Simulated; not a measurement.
# How long does MP2 take for Co3Si4?

Co3Si4 has 7 atoms, and is taken here as neutral and with spin multiplicity 2. A run at the MP2/def2-TZVP level (283 basis functions) took 3.3 min, on 4 threads of an Arm Neoverse V1, building on an earlier run. Every run below took under five minutes.

Neighbour distances: Co–Si 2.12 to 2.25 Å, Si–Si 2.49 to 2.54 Å. Single points, computed with an electronic-structure code. Settings: def2-TZVP (283 functions); unrestricted; no search from other starts; started from an earlier run. Each one ran with 4 threads of an Arm Neoverse V1.

| Method | Energy (hartree) | Correlation energy (hartree) | Dipole (D) | Wall time | Notes |
| --- | --- | --- | --- | --- | --- |
| BLYP-D4 | −5306.74864 | – | – | 28 s |  |
| PBE-D4 | −5305.23981 | – | 0.78 | 33 s | also forces |
| r²SCAN-D4 | −5306.26373 | – | – | 2.5 min |  |
| PBE0-D4 | −5305.13375 | – | – | 4.0 min |  |
| MP2 | −5301.83934 | −2.30164 | – | 3.3 min | 35 frozen orbitals |

No ratio to PBE-D4 is drawn for r²SCAN-D4, PBE0-D4 or MP2, since the runs differ in settings. ⟨S²⟩ of the unrestricted determinant reaches 4.95, against 0.75 for a pure spin state.

The MP2 run was launched with `dft run in.yaml --threads 4 --pin off --events-out ev --progress --plain --max-ram 4787MiB`.

Each time is the wall time of a single run on a shared host, where other jobs can slow it. The program was a development build of December 2026, and later builds may differ in speed. Results belong to these settings; their convergence is not shown here.
